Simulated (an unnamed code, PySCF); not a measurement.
# C5H2ClFO2: results and run times by method

C5H2ClFO2 (SMILES O=C(F)c1occc1Cl) has 11 atoms, and is taken here as neutral and with spin multiplicity 1. A run at the CCSD(T)/def2-SVP level (140 basis functions) finished in 35 s in the unnamed code, on 4 threads of an Arm Neoverse V1.

Neighbour distances include: C–Cl 1.70 Å, C–F 1.34 Å, C–O 1.19 to 1.35 Å, C–C 1.37 to 1.45 Å. Single points, run with the unnamed code. Hardware for each run: 4 threads of an Arm Neoverse V1.

| Method | Basis | Energy (hartree) | Correlation energy (hartree) | Wall time | Notes |
| --- | --- | --- | --- | --- | --- |
| MP2 | def2-TZVPP (318 functions) | −900.99233 | −1.66374 | 11 s | 13 frozen orbitals |
| CCSD(T) | def2-SVP (140 functions) | −900.04232 | −1.39296 | 35 s | 13 frozen orbitals |

No ratio is drawn from the two times, since the runs differ in settings.

Another geometry was used too. Neighbour distances include: C–Cl 1.69 Å, C–F 1.36 Å, C–O 1.19 to 1.35 Å, C–C 1.37 to 1.44 Å. TDDFT calculation with polarisability, computed with PySCF 2.14.0 (with in-house routines). Settings: def2-SVPD (212 functions); density fitting; PBE0 (8 singlets and 3 triplets). Result: lowest singlet excitation 5.13 eV, HOMO–LUMO gap 5.57 eV.

Another geometry was used too. Neighbour distances include: C–Cl 1.69 Å, C–F 1.37 Å, C–O 1.18 to 1.35 Å, C–C 1.37 to 1.45 Å. Single point, computed with the unnamed code. Settings: def2-SVP (140 functions); no search from other starts. r²SCAN-D4 took 1.9 s on 4 threads of an Arm Neoverse V1. Result: energy −901.48560 hartree.

The CCSD(T)/def2-SVP run was launched with `dft run input.yaml --threads 4 --pin off --max-ram 7830MiB --events-out events.jsonl --progress --plain --runs-dir runs`.

Each time is the wall time of a single run on a shared host, where other jobs can slow it. The unnamed code was a development build of December 2026, and later builds may differ in speed. Unless noted, its times include a search for a lower state from other starts. Results belong to these settings; their convergence is not shown here.
